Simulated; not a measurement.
# What HF and r²SCAN cost for C2H8NaOSi

C2H8NaOSi has 13 atoms, and is taken here with a charge of +1 and with spin multiplicity 1. A run at the r²SCAN-D4/def2-SVP level (115 basis functions) needed 3.3 s, on 2 threads of an Arm Neoverse V1. Every run below took under ten seconds.

Neighbour distances include: Si–C 1.93 Å, Na–O 2.02 Å, Na–C 2.69 to 2.84 Å, C–O 1.44 Å. Single points, computed with an electronic-structure code. Each run used 2 threads of an Arm Neoverse V1.
- r²SCAN-D4 (def2-SVP, 115 functions; no search from other starts): 3.3 s; energy −607.44424 hartree
- HF (STO-3G, 41 functions): 0.20 s; energy −598.76427 hartree

No ratio is drawn from the two times, since the runs differ in settings.

The r²SCAN-D4/def2-SVP run was launched with `dft run input.yaml --threads 2 --pin off --max-ram 4350MiB --events-out events.jsonl --progress --plain --runs-dir runs`.

Times are wall-clock times, each measured once on a shared host, where other jobs can slow it. The times of the program are those of a development build of December 2026. Unless noted, its times include a search for a lower state from other starts. The results hold for the settings shown, and need not be converged.
